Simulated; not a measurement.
# What MP2 and CCSD(T) cost for WNH2S2Cl

WNH2S2Cl has 7 atoms, and is taken here as neutral and with spin multiplicity 3, which need not be its ground state. A run at the CCSD(T)/def2-SVP level (110 basis functions) finished in 2.0 min, on 2 threads of an Arm Neoverse V2. Every run below took under five minutes.

Neighbour distances include: W–Cl 2.87 Å, W–S 2.21 to 2.35 Å, W–N 1.69 Å, W–H 1.73 Å. Single points, computed with an electronic-structure code. Settings: unrestricted; core potential. Each run used 2 threads of an Arm Neoverse V2.

| Method | Basis | Energy (hartree) | Correlation energy (hartree) | Wall time | Notes |
| --- | --- | --- | --- | --- | --- |
| MP2 | def2-TZVPP (241 functions) | −1377.80324 | −1.18315 | 2.7 min | 16 frozen orbitals |
| CCSD(T) | def2-SVP (110 functions) | −1377.04981 | −0.95557 | 2.0 min | 16 frozen orbitals |

No ratio is drawn from the two times, since the runs differ in settings. ⟨S²⟩ of the unrestricted determinant reaches 2.62, against 2.00 for a pure spin state. The T1 diagnostic reaches 0.049, so coupled cluster is less dependable here than usual.

The CCSD(T)/def2-SVP run was launched with `dft run input.yaml --threads 2 --pin off --max-ram 5220MiB --events-out events.jsonl --progress --plain --runs-dir runs`.

Each time is the wall time of a single run on a shared host, where other jobs can slow it. The program was a development build of December 2026, and later builds may differ in speed. Unless noted, its times include a search for a lower state from other starts. Results belong to these settings; their convergence is not shown here.
